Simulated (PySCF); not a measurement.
# Ge2H6: results and run times by method

Ge2H6 has 8 atoms, and is taken here as neutral and with spin multiplicity 1. A run at the CCSD(T)/def2-TZVPP level (180 basis functions) finished in 2.8 min in PySCF, on 4 threads of an Intel Xeon 6975P-C (Granite Rapids). Every run below took under five minutes.

Neighbour distances: Ge–Ge 2.51 Å, Ge–H 1.53 to 1.86 Å. Single points, run with PySCF 2.14.0. Settings: def2-TZVPP (180 functions); density fitting. Each one ran with 4 threads of an Intel Xeon 6975P-C (Granite Rapids).
- B2PLYP (18 frozen orbitals): 3.9 s; energy −4156.78630 hartree
- MP2 (18 frozen orbitals): 1.5 s; energy −4154.68330 hartree, correlation energy −0.55026 hartree
- CCSD(T) (18 frozen orbitals): 2.8 min; energy −4154.73278 hartree, correlation energy −0.59975 hartree

At the same numerical settings on the same kind of machine, CCSD(T) took about 43 times as long as B2PLYP. No ratio to B2PLYP is drawn for MP2, because of a very short run. MP2 gives 92 % of the correlation energy of CCSD(T).

Neighbour distances: Ge–Ge 2.51 Å, Ge–H 1.53 to 1.86 Å. The geometry comes from a search for a transition state. Single points, run with PySCF 2.14.0. Settings: def2-TZVPP (180 functions); density fitting. Each one ran with 2 threads of an Intel Xeon Platinum 8488C (Sapphire Rapids).
- PBE-D4: 14 s; energy −4156.90028 hartree, HOMO–LUMO gap 3.88 eV, dipole 1.02 D
- r²SCAN-D4: 20 s; energy −4157.51853 hartree, HOMO–LUMO gap 4.26 eV, dipole 1.06 D
- PBE0-D4: 8.7 s; energy −4157.01109 hartree, HOMO–LUMO gap 5.61 eV, dipole 1.05 D

With matching settings and hardware, r²SCAN-D4 took about 1.4 times as long as PBE-D4, and PBE0-D4 about 0.63 times. A ratio under one can come from fewer iterations or a quieter host.

The CCSD(T) run was launched with `python input.py`.

Times are wall-clock times, each measured once on a shared host, where other jobs can slow it. Results belong to these settings; their convergence is not shown here.
